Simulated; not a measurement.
# The cost of calculations on C6H7BS

C6H7BS (SMILES Bc1csc(=C)c1=C) has 15 atoms, and is taken here as neutral and with spin multiplicity 1. A run at the CCSD(T)/def2-SVP level (151 basis functions) finished in 44 s, on 4 threads of an Arm Neoverse V1. Every run below took under a minute.

Neighbour distances include: C–S 1.72 to 1.79 Å, C–C 1.35 to 1.49 Å, B–C 1.53 Å, C–H 1.09 Å. Single points, run with an electronic-structure code. Hardware for each run: 4 threads of an Arm Neoverse V1.

| Method | Basis | Energy (hartree) | Correlation energy (hartree) | Wall time | Notes |
| --- | --- | --- | --- | --- | --- |
| MP2 | def2-TZVPP (357 functions) | −654.75313 | −1.21943 | 21 s | 12 frozen orbitals |
| CCSD(T) | def2-SVP (151 functions) | −654.22075 | −1.10736 | 44 s | 12 frozen orbitals |

No ratio is drawn from the two times, since the runs differ in settings.

Another geometry was used too. Neighbour distances include: C–S 1.72 to 1.78 Å, C–C 1.33 to 1.47 Å, B–C 1.53 Å, C–H 1.07 to 1.08 Å. Single point, run with an electronic-structure code. Settings: def2-SVP (151 functions); no search from other starts. r²SCAN-D4 took 2.5 s on 4 threads of an Arm Neoverse V1. Result: energy −655.32974 hartree.

The CCSD(T)/def2-SVP run was launched with `dft run input.yaml --threads 4 --pin off --max-ram 7830MiB --events-out events.jsonl --progress --plain --runs-dir runs`.

Times are wall-clock times, each measured once on a shared host, where other jobs can slow it. The program was a development build of December 2026, and later builds may differ in speed. Unless noted, its times include a search for a lower state from other starts. Results belong to these settings; their convergence is not shown here.
